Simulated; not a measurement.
# SnSiN2H7 at 3 levels of theory: results, times and hardware

SnSiN2H7 has 11 atoms, and is taken here with a charge of +1 and with spin multiplicity 1. A run at the CCSD(T)/def2-SVP level (107 basis functions) needed 9.6 s, on 2 threads of an Intel Xeon 6975P-C (Granite Rapids). Every run below took under ten seconds.

Neighbour distances include: Sn–Si 2.71 Å, Sn–N 2.32 Å, Si–N 1.78 Å, Si–H 1.49 Å. Single points, computed with an electronic-structure code. Settings: core potential. Hardware for each run: 2 threads of an Intel Xeon 6975P-C (Granite Rapids).

| Method | Basis | Energy (hartree) | Correlation energy (hartree) | HOMO–LUMO gap (eV) | Wall time | Notes |
| --- | --- | --- | --- | --- | --- | --- |
| PBE0 | def2-TZVPD (236 functions) | −617.13118 | – | 3.03 | 6.3 s | also forces |
| MP2 | def2-TZVPP (252 functions) | −616.01273 | −0.86423 | – | 6.6 s | 11 frozen orbitals |
| CCSD(T) | def2-SVP (107 functions) | −615.51461 | −0.60906 | – | 9.6 s | 11 frozen orbitals |

No ratio to PBE0/def2-TZVPD is drawn for MP2/def2-TZVPP or CCSD(T)/def2-SVP, since the runs differ in settings.

The CCSD(T)/def2-SVP run was launched with `dft run input.yaml --threads 2 --pin off --max-ram 4350MiB --events-out events.jsonl --progress --plain --runs-dir runs`.

Times are wall-clock times, each measured once on a host shared with other jobs, which makes it rough. The times of the program are those of a development build of December 2026. Unless noted, its times include a search for a lower state from other starts. The results hold for the settings shown, and need not be converged.
